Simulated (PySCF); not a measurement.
# How long does B3LYP take for C2H6Ge2?

C2H6Ge2 (SMILES C#[C][GeH2][GeH3]) has 10 atoms, and is taken here as neutral and with spin multiplicity 1. An NMR calculation at the B3LYP/pcSseg-1 level (146 basis functions) took 13 s in PySCF, on 1 thread of an Arm Neoverse V2. Every run below took under a minute.

Neighbour distances include: Ge–Ge 2.38 Å, Ge–C 1.90 Å, C–C 1.20 Å, Ge–H 1.50 to 1.51 Å. NMR calculations, computed with PySCF 2.14.0 (with in-house routines). Settings: density fitting. Each run used 1 thread of an Arm Neoverse V2.

| Method | Basis | Mean C shielding (ppm) | Mean H shielding (ppm) | HOMO–LUMO gap (eV) | Wall time | Notes |
| --- | --- | --- | --- | --- | --- | --- |
| KT2 | 6-31G (84 functions) | 122.8 | 29.60 | 5.86 | 11 s |  |
| B3LYP | pcSseg-1 (146 functions) | 88.7 | 28.48 | 7.45 | 13 s |  |
| PBE0 | pcSseg-1 (146 functions) | 92.0 | 28.33 | 7.91 | 14 s | also field gradients |

No ratio to KT2/6-31G is drawn for B3LYP/pcSseg-1 or PBE0/pcSseg-1, since the runs differ in settings.

Times are wall-clock times, each measured once on a shared host, where other jobs can slow it. The results hold for the settings shown, and need not be converged.
